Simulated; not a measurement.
# C2H5BN at 6 levels of theory: results, times and hardware

C2H5BN has 9 atoms, and is taken here with a charge of +1 and with spin multiplicity 1. A run at the CCSD(T)/def2-TZVPP level (194 basis functions) needed 50 s, on 2 threads of an Arm Neoverse V2. Every run below took under a minute.

Neighbour distances: C–N 1.47 Å, B–C 1.36 to 1.42 Å, N–H 1.02 to 1.03 Å, C–H 1.07 to 1.08 Å. Single points, run with an electronic-structure code. Settings: def2-TZVPP (194 functions). Each one ran with 2 threads of an Arm Neoverse V2.
- PBE-D4: 1.9 s; energy −158.25806 hartree
- r²SCAN-D4: 3.9 s; energy −158.36614 hartree
- B3LYP-D4: 2.4 s; energy −158.48254 hartree
- PBE0-D4: 2.5 s; energy −158.26491 hartree, HOMO–LUMO gap 2.98 eV
- ωB97M-V: 9.5 s; energy −158.38492 hartree
- CCSD(T) (4 frozen orbitals): 50 s; energy −158.11509 hartree, correlation energy −0.67520 hartree

At the same numerical settings on the same kind of machine, r²SCAN-D4 took about 2.0 times as long as PBE-D4, ωB97M-V about 4.9 times and CCSD(T) about 25 times.

The CCSD(T) run was launched with `dft run in.yaml --threads 2 --pin off --events-out ev --progress --plain --max-ram 4352MiB`.

Each time is the wall time of a single run on a host shared with other jobs, which makes it rough. The program was a development build of December 2026, and later builds may differ in speed. Unless noted, its times include a search for a lower state from other starts. The results hold for the settings shown, and need not be converged.
